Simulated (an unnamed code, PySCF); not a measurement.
# What r²SCAN and CCSD(T) cost for C4H5ClO

C4H5ClO (SMILES ClC1C=COC1) has 11 atoms, and is taken here as neutral and with spin multiplicity 1. A run at the CCSD(T)/def2-SVP level (113 basis functions) needed 12 s in the unnamed code, on 2 threads of an Arm Neoverse V2.

Neighbour distances: C–Cl 1.85 Å, C–O 1.35 to 1.44 Å, C–C 1.34 to 1.54 Å, C–H 1.09 to 1.10 Å. Single points, computed with the unnamed code. Each one ran with 2 threads of an Arm Neoverse V2.

| Method | Basis | Energy (hartree) | Correlation energy (hartree) | Wall time | Notes |
| --- | --- | --- | --- | --- | --- |
| MP2 | def2-TZVPP (267 functions) | −689.88061 | −1.06920 | 6.3 s | 10 frozen orbitals |
| CCSD(T) | def2-SVP (113 functions) | −689.31511 | −0.92662 | 12 s | 10 frozen orbitals |

No cost ratio is given, since the runs differ in settings.

Another geometry was used too. Neighbour distances: C–Cl 1.82 Å, C–O 1.35 to 1.42 Å, C–C 1.33 to 1.54 Å, C–H 1.07 to 1.09 Å. NMR calculation, computed with PySCF 2.14.0 (with in-house routines). Settings: pcSseg-1 (134 functions); density fitting; PBE0. Result: mean C shielding 82.4 ppm, mean H shielding 26.37 ppm, HOMO–LUMO gap 6.64 eV.

Another geometry was used too. Neighbour distances: C–Cl 1.82 Å, C–O 1.35 to 1.42 Å, C–C 1.33 to 1.54 Å, C–H 1.07 to 1.10 Å. Single point, computed with the unnamed code. Settings: def2-SVP (113 functions); no search from other starts. r²SCAN-D4 took 1.6 s on 2 threads of an Arm Neoverse V2. Result: energy −690.34991 hartree.

The CCSD(T)/def2-SVP run was launched with `dft run input.yaml --threads 2 --pin off --max-ram 4350MiB --events-out events.jsonl --progress --plain --runs-dir runs`.

Times are wall-clock times, each measured once on a host shared with other jobs, which makes it rough. The times of the unnamed code are those of a development build of December 2026. Unless noted, its times include a search for a lower state from other starts. The results hold for the settings shown, and need not be converged.
